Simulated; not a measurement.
How long does PBE0 take for Pb7Br2F12?

The system is a periodic cell of composition Pb7Br2F12. A run at the PBE0 level (21 atoms, 6×6×2 k mesh) took 9.9 min, on 6 threads of an AMD EPYC 7R43 (Zen 3).

Starting cell: 21 atoms, space group P-6, edges of 10.356, 10.356 and 4.022 Å, angles of 90°, 90° and 120°, 17.79 Å³ per atom. Relaxations of cell and atoms, computed with an electronic-structure code. Settings: no spin polarisation.

Method  Basis                         k mesh  Relaxed volume (Å³/atom)  Gap (eV)  Wall time  Hardware
PBE     PAW, 420 eV                   3×3×6   18.62                     4.09      3.0 min    4 threads, Intel Xeon Platinum 8259CL (Cascade Lake)
r²SCAN  PAW (an earlier set), 500 eV  6×6×2   17.72                     4.53      3.1 min    6 threads, AMD EPYC 7R43 (Zen 3)

No ratio is drawn from the two times, since the runs differ in hardware and settings.

Another cell: 21 atoms, space group P-6, edges of 10.325, 10.325 and 4.030 Å, angles of 90°, 90° and 120°, 17.72 Å³ per atom. Single point with forces, stress, DOS, Bader charges, populations and fields on a grid, run with an electronic-structure code. Settings: plane waves to 420 eV with PAW (an earlier set); a 6×6×2 k mesh; no spin polarisation. PBE0 took 9.9 min on 6 threads of an AMD EPYC 7R43 (Zen 3). Result: gap 5.91 eV, pressure 0.9 GPa, largest force 0.074 eV/Å.

The PBE0 run was launched with:
    dft run input.yaml --threads 6 --pin off --max-ram 14336MiB --backend cpu --events-out ev --progress --plain --runs-dir out

Times are wall-clock times, each measured once on a host shared with other jobs, which makes it rough. The program was a development build of December 2026, and later builds may differ in speed. Gaps are read on the k mesh, which can miss the band edges. The 6×6×2 mesh is coarse, and a denser one would cost more. Results belong to these settings; their convergence is not shown here.
